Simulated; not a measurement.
# What PBE and MP2 cost for MoSi4H12O4

MoSi4H12O4 has 21 atoms, and is taken here as neutral and with spin multiplicity 1. A run at the MP2/def2-SVP level (219 basis functions) took 9.5 s, on 4 threads of an Arm Neoverse V1, building on an earlier run. Every run below took under a minute.

Neighbour distances: Mo–O 1.87 Å, Si–O 1.69 Å, Si–H 1.50 Å. Single points, run with an electronic-structure code. Settings: no search from other starts. Hardware for each run: 4 threads of an Arm Neoverse V1.

| Method | Basis | Energy (hartree) | Correlation energy (hartree) | HOMO–LUMO gap (eV) | Wall time | Notes |
| --- | --- | --- | --- | --- | --- | --- |
| PBE-D4 | def2-TZVP (384 functions) | −1533.83560 | – | 1.05 | 9.0 s | core potential; started from an earlier run |
| r²SCAN-D4 | def2-TZVP (384 functions) | −1534.51564 | – | 1.40 | 17 s | core potential; started from an earlier run |
| HF | STO-3G (95 functions) | −5380.96260 | – | 12.29 | 1.3 s |  |
| LC-ωPBE | def2-TZVP (384 functions) | −1534.17345 | – | 8.61 | 14 s | core potential; started from an earlier run |
| PBE0-D4 | def2-TZVP (384 functions) | −1533.89182 | – | 3.41 | 19 s | core potential; started from an earlier run |
| PBE-QIDH | def2-TZVP (384 functions) | −1533.39069 | – | – | 31 s | 24 frozen orbitals; core potential; started from an earlier run |
| MP2 | def2-SVP (219 functions) | −1530.80339 | −1.49099 | – | 9.5 s | 24 frozen orbitals; core potential; started from an earlier run |

No ratio to PBE-D4/def2-TZVP is drawn for the higher levels, because of different settings or a start from an earlier run.

The MP2/def2-SVP run was launched with `dft run in.yaml --threads 4 --pin off --events-out ev --progress --plain --max-ram 6963MiB`.

Times are wall-clock times, each measured once on a shared host, where other jobs can slow it. The program was a development build of December 2026, and later builds may differ in speed. The results hold for the settings shown, and need not be converged.
